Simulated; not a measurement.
# How long does r²SCAN take for In27P26Se?

The system is a supercell of composition In27P26Se with a charge of +1 per cell. A run at the r²SCAN level (54 atoms, 2×2×2 k mesh) finished in 49 s, on 4 threads of an Intel Xeon 6975P-C (Granite Rapids).

Starting cell: 54 atoms, edges of 12.449 Å, angles of 60°, 25.27 Å³ per atom. Relaxation of the atoms, run with an electronic-structure code. Further output: populations and field gradients. Settings: plane waves to 420 eV with PAW; a 3×3×3 k mesh; no spin polarisation. PBE took 1.9 min on 4 threads of an Intel Xeon 6975P-C (Granite Rapids). Result: gap 0.67 eV.

Another structure of this composition: 54 atoms, edges of 12.433 Å, angles of 60°, 25.17 Å³ per atom. Single point with forces, stress, populations, fields on a grid and field gradients, run with an electronic-structure code. Settings: plane waves to 500 eV with PAW; a 2×2×2 k mesh; no spin polarisation. r²SCAN took 49 s on 4 threads of an Intel Xeon 6975P-C (Granite Rapids). Result: gap 1.12 eV, largest force 0.051 eV/Å.

The r²SCAN run was launched with `dft run input.yaml --threads 4 --pin off --max-ram 8192MiB --backend cpu --events-out ev --progress --plain --runs-dir out`.

Each time is the wall time of a single run on a host shared with other jobs, which makes it rough. The times of the program are those of a development build of December 2026. Gaps lie between the cell's highest filled and lowest empty level on the k mesh. Results belong to these settings; their convergence is not shown here.
